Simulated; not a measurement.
# The cost of calculations on CH2F2K

CH2F2K has 6 atoms, and is taken here with a charge of +1 and with spin multiplicity 1. A run at the PBE0-D4/def2-SVPD level (109 basis functions) finished in 7.8 s, on 1 thread of an Arm Neoverse N1.

Neighbour distances: K–F 3.21 Å, C–F 1.37 Å, C–H 1.10 Å. Single point with forces, run with an electronic-structure code. Settings: def2-SVPD (109 functions). PBE0-D4 took 7.8 s on 1 thread of an Arm Neoverse N1. Result: energy −838.10511 hartree.

Another geometry was used too. Neighbour distances: K–F 2.27 Å, C–F 1.35 Å, C–H 1.08 Å. Single point with forces, run with an electronic-structure code. Settings: def2-SVPD (109 functions). HF took 1.7 s on 1 thread of an Arm Neoverse V2. Result: energy −836.66883 hartree.

The PBE0-D4 run was launched with `dft run input.yaml --threads 1 --pin off --max-ram 2560MiB --backend cpu --events-out ev --progress --plain --runs-dir out`.

Times are wall-clock times, each measured once on a shared host, where other jobs can slow it. The times of the program are those of a development build of December 2026. Unless noted, its times include a search for a lower state from other starts. The results hold for the settings shown, and need not be converged.
